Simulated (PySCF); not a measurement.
# C11H15NO4: results and run times by method

C11H15NO4 (SMILES COC(=O)CCCn1c(C=O)ccc1CO) has 31 atoms, and is taken here as neutral and with spin multiplicity 1. An NMR calculation at the B3LYP/pcSseg-1 level (347 basis functions) needed 7.1 min in PySCF, on 1 thread of an AMD EPYC 9R14 (Zen 4). Every run below took under ten minutes.

Neighbour distances include: C–O 1.21 to 1.42 Å, C–N 1.35 to 1.44 Å, C–C 1.39 to 1.53 Å, O–H 0.97 Å. NMR calculations, run with PySCF 2.14.0 (with in-house routines). Settings: pcSseg-1 (347 functions); density fitting. Hardware for each run: 1 thread of an AMD EPYC 9R14 (Zen 4).

| Method | Mean C shielding (ppm) | Mean H shielding (ppm) | HOMO–LUMO gap (eV) | Wall time |
| --- | --- | --- | --- | --- |
| PBE | 81.1 | 27.10 | 3.35 | 7.7 min |
| B3LYP | 78.5 | 27.34 | 4.86 | 7.1 min |
| PBE0 | 84.6 | 27.22 | 5.25 | 4.5 min |

No ratio to PBE is drawn for B3LYP or PBE0, because of possibly different loads on the hosts. A busy host probably lengthened the runs of PBE, B3LYP and PBE0.

Times are wall-clock times, each measured once on a shared host, where other jobs can slow it. Results belong to these settings; their convergence is not shown here.
